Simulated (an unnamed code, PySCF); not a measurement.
# What r²SCAN and CCSD(T) cost for C4H5ClO2

C4H5ClO2 (SMILES C=C(Cl)C(=O)OC) has 12 atoms, and is taken here as neutral and with spin multiplicity 1. A run at the CCSD(T)/def2-SVP level (127 basis functions) took 32 s in the unnamed code, on 2 threads of an Intel Xeon at 2.7 GHz.

Neighbour distances: C–Cl 1.74 Å, C–O 1.21 to 1.43 Å, C–C 1.34 to 1.50 Å, C–H 1.09 to 1.10 Å. Single points, run with the unnamed code. Each one ran with 2 threads of an Intel Xeon at 2.7 GHz.

| Method | Basis | Energy (hartree) | Correlation energy (hartree) | Wall time | Notes |
| --- | --- | --- | --- | --- | --- |
| MP2 | def2-TZVPP (298 functions) | −765.01829 | −1.29454 | 17 s | 11 frozen orbitals |
| CCSD(T) | def2-SVP (127 functions) | −764.32115 | −1.11085 | 32 s | 11 frozen orbitals |

No cost ratio is given, since the runs differ in settings.

Another geometry was used too. Neighbour distances: C–Cl 1.72 Å, C–O 1.20 to 1.42 Å, C–C 1.33 to 1.49 Å, C–H 1.07 to 1.09 Å. TDDFT calculation with polarisability and fields on a grid, computed with PySCF 2.14.0 (with in-house routines). Settings: def2-SVPD (193 functions); density fitting; PBE0 (4 singlets; Tamm–Dancoff). Result: lowest singlet excitation 4.83 eV, HOMO–LUMO gap 6.11 eV.

Neighbour distances: C–Cl 1.72 Å, C–O 1.20 to 1.42 Å, C–C 1.33 to 1.49 Å, C–H 1.07 to 1.09 Å. Single point, computed with the unnamed code. Settings: def2-SVP (127 functions); no search from other starts. r²SCAN-D4 took 2.3 s on 2 threads of an Intel Xeon at 2.7 GHz. Result: energy −765.49765 hartree.

The CCSD(T)/def2-SVP run was launched with `dft run input.yaml --threads 2 --pin off --max-ram 4350MiB --events-out events.jsonl --progress --plain --runs-dir runs`.

Each time is the wall time of a single run on a shared host, where other jobs can slow it. The unnamed code was a development build of December 2026, and later builds may differ in speed. Unless noted, its times include a search for a lower state from other starts. The results hold for the settings shown, and need not be converged.
